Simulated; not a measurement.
# How long does r²SCAN take for C4H13BO?

C4H13BO (SMILES [BH3-][O+](C)C(C)C) has 19 atoms, and is taken here as neutral and with spin multiplicity 1. A run at the r²SCAN-D4/def2-SVP level (149 basis functions) took 3.6 s, on 2 threads of an Arm Neoverse V1. Every run below took under ten seconds.

Neighbour distances include: C–O 1.41 to 1.44 Å, B–O 1.67 Å, C–C 1.52 Å, C–H 1.09 to 1.10 Å. Single points, computed with an electronic-structure code. Each run used 2 threads of an Arm Neoverse V1.
- r²SCAN-D4 (def2-SVP, 149 functions; no search from other starts): 3.6 s; energy −259.93319 hartree, HOMO–LUMO gap 7.44 eV
- HF (STO-3G, 43 functions): 0.32 s; energy −255.42328 hartree

No ratio is drawn from the two times, since the runs differ in settings.

The r²SCAN-D4/def2-SVP run was launched with `dft run input.yaml --threads 2 --pin off --max-ram 6090MiB --events-out events.jsonl --progress --plain --runs-dir runs`.

Times are wall-clock times, each measured once on a host shared with other jobs, which makes it rough. The program was a development build of December 2026, and later builds may differ in speed. Unless noted, its times include a search for a lower state from other starts. The results hold for the settings shown, and need not be converged.
